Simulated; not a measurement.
# What PBE and CCSD(T) cost for InH2O2F

InH2O2F (SMILES [OH][In]([OH])[F]) has 6 atoms, and is taken here as neutral and with spin multiplicity 1. A run at the CCSD(T)/def2-SVP level (78 basis functions) took 18 s, on 1 thread of an Intel Xeon Platinum 8259CL (Cascade Lake). Every run below took under a minute.

Neighbour distances: In–F 1.94 Å, In–O 1.96 to 1.97 Å, O–H 0.96 Å. Single points, run with an electronic-structure code. Settings: def2-SVP (78 functions); core potential. Each one ran with 1 thread of an Intel Xeon Platinum 8259CL (Cascade Lake).

| Method | Energy (hartree) | Correlation energy (hartree) | HOMO–LUMO gap (eV) | Wall time | Notes |
| --- | --- | --- | --- | --- | --- |
| PBE | −441.21545 | – | 3.96 | 5.7 s |  |
| revPBE | −441.43177 | – | 4.01 | 5.7 s |  |
| r²SCAN | −441.41956 | – | 4.62 | 9.3 s |  |
| HF | −439.36919 | – | 14.54 | 2.9 s |  |
| B3LYP | −441.52656 | – | 5.99 | 6.6 s |  |
| HSE06 | −441.19589 | – | 5.87 | 7.2 s |  |
| PBE0 | −441.20735 | – | 6.65 | 6.9 s |  |
| PBE-QIDH | −440.84283 | – | – | 9.0 s | 7 frozen orbitals |
| MP2 | −440.02736 | −0.65817 | – | 3.6 s | 7 frozen orbitals |
| RPA@PBE | −440.29142 | −0.98667 | – | 11 s | 7 frozen orbitals |
| CCSD(T) | −440.05111 | −0.68192 | – | 18 s | 7 frozen orbitals |

With matching settings and hardware, PBE0 took about 1.2 times as long as PBE, PBE-QIDH about 1.6 times and MP2 about 0.63 times. A ratio under one can come from fewer iterations or a quieter host. No ratio to PBE is drawn for RPA@PBE or CCSD(T), because of different settings or searches for a lower state. MP2 gives 97 % of the correlation energy of CCSD(T).

The CCSD(T) run was launched with `dft run job.yaml --threads 1 --pin off --max-ram 2610MiB --events-out events.jsonl --progress --plain --runs-dir runs`.

Times are wall-clock times, each measured once on a shared host, where other jobs can slow it. The program was a development build of December 2026, and later builds may differ in speed. Unless noted, its times include a search for a lower state from other starts. Results belong to these settings; their convergence is not shown here.
